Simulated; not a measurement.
# C2H3FOS: results and run times by method

C2H3FOS has 8 atoms, and is taken here with a charge of +1 and with spin multiplicity 2. A run at the B2PLYP/aug-pcseg-2 level (303 basis functions) needed 1.9 min, on 2 threads of an Arm Neoverse V2. Every run below took under five minutes.

Neighbour distances include: C–S 1.78 Å, C–F 1.35 Å, C–O 1.37 to 1.44 Å, C–C 1.45 Å. Single points with forces, computed with an electronic-structure code. Hardware for each run: 2 threads of an Arm Neoverse V2.
- r²SCAN0-D3(BJ)-ATM (def2-TZVP, 179 functions; restricted open-shell): 46 s; energy −650.78068 hartree
- B2PLYP (aug-pcseg-2, 303 functions; 9 frozen orbitals; unrestricted): 1.9 min; energy −650.67163 hartree

No ratio is drawn from the two times, since the runs differ in settings.

The B2PLYP/aug-pcseg-2 run was launched with `dft run in.yaml --threads 2 --pin off --events-out ev --progress --plain --max-ram 4352MiB`.

Each time is the wall time of a single run on a host shared with other jobs, which makes it rough. The times of the program are those of a development build of December 2026. Unless noted, its times include a search for a lower state from other starts. The results hold for the settings shown, and need not be converged.
